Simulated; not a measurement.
# What PBE and CCSD(T) cost for LiAlIF

LiAlIF has 4 atoms, and is taken here as neutral and with spin multiplicity 1. A run at the CCSD(T)/def2-TZVPP level (142 basis functions) needed 15 s, on 2 threads of an Arm Neoverse V1.

Neighbour distances include: Al–I 2.98 Å, Li–I 2.53 Å, Al–F 1.80 Å, Li–Al 2.92 Å. Single points, run with an electronic-structure code. Settings: def2-TZVPP (142 functions); core potential. Each run used 2 threads of an Arm Neoverse V1.
- PBE-D4: 1.6 s; energy −647.46951 hartree
- r²SCAN-D4: 4.0 s; energy −647.77288 hartree
- B3LYP-D4: 2.7 s; energy −647.86569 hartree
- PBE0-D4: 2.7 s; energy −647.51930 hartree, HOMO–LUMO gap 4.75 eV
- ωB97M-V: 10 s; energy −647.67648 hartree
- CCSD(T) (10 frozen orbitals): 15 s; energy −646.56056 hartree, correlation energy −0.85750 hartree

With matching settings and hardware, r²SCAN-D4 took about 2.4 times as long as PBE-D4, ωB97M-V about 6.1 times and CCSD(T) about 9.1 times.

The CCSD(T) run was launched with `dft run in.yaml --threads 2 --pin off --events-out ev --progress --plain --max-ram 4352MiB`.

Each time is the wall time of a single run on a shared host, where other jobs can slow it. The times of the program are those of a development build of December 2026. Unless noted, its times include a search for a lower state from other starts. The results hold for the settings shown, and need not be converged.
